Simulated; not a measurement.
# MgH3O: results and run times by method

MgH3O (SMILES [OH2+][MgH]) has 5 atoms, and is taken here with a charge of +1 and with spin multiplicity 1. A run at the CCSD(T)/def2-TZVPP level (105 basis functions) needed 3.6 s, on 2 threads of an Arm Neoverse V1. Every run below took under ten seconds.

Neighbour distances: Mg–O 2.00 Å, Mg–H 1.66 Å, O–H 0.97 Å. Single points, run with an electronic-structure code. Settings: def2-TZVPP (105 functions). Each one ran with 2 threads of an Arm Neoverse V1.

| Method | Energy (hartree) | Correlation energy (hartree) | HOMO–LUMO gap (eV) | Wall time | Notes |
| --- | --- | --- | --- | --- | --- |
| PBE-D4 | −276.69008 | – | – | 0.70 s |  |
| r²SCAN-D4 | −276.83360 | – | – | 1.3 s |  |
| B3LYP-D4 | −276.92790 | – | – | 0.80 s |  |
| PBE0-D4 | −276.71157 | – | 6.28 | 0.70 s |  |
| ωB97M-V | −276.85799 | – | – | 2.9 s |  |
| CCSD(T) | −276.51615 | −0.47732 | – | 3.6 s | 2 frozen orbitals |

On like hardware and at like settings, ωB97M-V took about 2.2 times as long as r²SCAN-D4, and CCSD(T) about 2.8 times. No ratio to r²SCAN-D4 is drawn for B3LYP-D4 or PBE0-D4, because of a very short run.

The CCSD(T) run was launched with `dft run in.yaml --threads 2 --pin off --events-out ev --progress --plain --max-ram 4352MiB`.

Times are wall-clock times, each measured once on a host shared with other jobs, which makes it rough. The times of the program are those of a development build of December 2026. Unless noted, its times include a search for a lower state from other starts. Results belong to these settings; their convergence is not shown here.
